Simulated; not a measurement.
# What HF and r²SCAN cost for C4H3BF4

C4H3BF4 (SMILES FB(F)CC1=CC1(F)F) has 12 atoms, and is taken here as neutral and with spin multiplicity 1. A run at the r²SCAN-D4/def2-SVP level (141 basis functions) took 2.2 s, on 4 threads of an Arm Neoverse V1.

Neighbour distances include: C–F 1.36 Å, B–F 1.31 Å, C–C 1.32 to 1.47 Å, B–C 1.59 Å. Single points, run with an electronic-structure code. Each one ran with 4 threads of an Arm Neoverse V1.
- r²SCAN-D4 (def2-SVP, 141 functions; no search from other starts): 2.2 s; energy −577.78849 hartree
- HF (STO-3G, 48 functions): 0.20 s; energy −567.92195 hartree

No cost ratio is given, since the runs differ in settings.

The r²SCAN-D4/def2-SVP run was launched with `dft run input.yaml --threads 4 --pin off --max-ram 7830MiB --events-out events.jsonl --progress --plain --runs-dir runs`.

Each time is the wall time of a single run on a shared host, where other jobs can slow it. The times of the program are those of a development build of December 2026. Unless noted, its times include a search for a lower state from other starts. Results belong to these settings; their convergence is not shown here.
